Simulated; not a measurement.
# The cost of calculations on LiAlGeNH7

LiAlGeNH7 has 11 atoms, and is taken here as neutral and with spin multiplicity 1. A run at the r²SCAN-D4/def2-SVP level (108 basis functions) needed 2.5 s, on 2 threads of an Arm Neoverse V1. Every run below took under ten seconds.

Neighbour distances include: Al–Ge 2.63 Å, Al–N 1.75 Å, Li–N 1.73 Å, Ge–H 1.61 to 1.81 Å. No bond of normal length joins LiAlGeNH5, H and H, which come within 0.81 Å. Single points, run with an electronic-structure code. Hardware for each run: 2 threads of an Arm Neoverse V1.
- r²SCAN-D4 (def2-SVP, 108 functions; no search from other starts): 2.5 s; energy −2385.43542 hartree
- HF (STO-3G, 44 functions): 0.24 s; energy −2355.80639 hartree

No cost ratio is given, since the runs differ in settings.

The r²SCAN-D4/def2-SVP run was launched with `dft run input.yaml --threads 2 --pin off --max-ram 4350MiB --events-out events.jsonl --progress --plain --runs-dir runs`.

Each time is the wall time of a single run on a host shared with other jobs, which makes it rough. The program was a development build of December 2026, and later builds may differ in speed. Unless noted, its times include a search for a lower state from other starts. The results hold for the settings shown, and need not be converged.
